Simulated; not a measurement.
# The cost of calculations on CH2GaMgSi

CH2GaMgSi has 6 atoms, and is taken here as neutral and with spin multiplicity 2. A run at the CCSD(T)/def2-SVP level (92 basis functions) needed 25 s, on 2 threads of an Arm Neoverse V1. Every run below took under a minute.

Neighbour distances include: Mg–Ga 3.26 Å, Ga–C 1.93 Å, Mg–Si 3.04 Å, Si–C 1.70 Å. Single points, run with an electronic-structure code. Settings: unrestricted. Each run used 2 threads of an Arm Neoverse V1.
- MP2 (def2-TZVPP, 181 functions; 16 frozen orbitals): 17 s; energy −2451.41708 hartree, correlation energy −0.66872 hartree
- CCSD(T) (def2-SVP, 92 functions; 16 frozen orbitals): 25 s; energy −2450.77510 hartree, correlation energy −0.49046 hartree

No cost ratio is given, since the runs differ in settings.

The CCSD(T)/def2-SVP run was launched with `dft run input.yaml --threads 2 --pin off --max-ram 4350MiB --events-out events.jsonl --progress --plain --runs-dir runs`.

Each time is the wall time of a single run on a host shared with other jobs, which makes it rough. The program was a development build of December 2026, and later builds may differ in speed. Unless noted, its times include a search for a lower state from other starts. The results hold for the settings shown, and need not be converged.
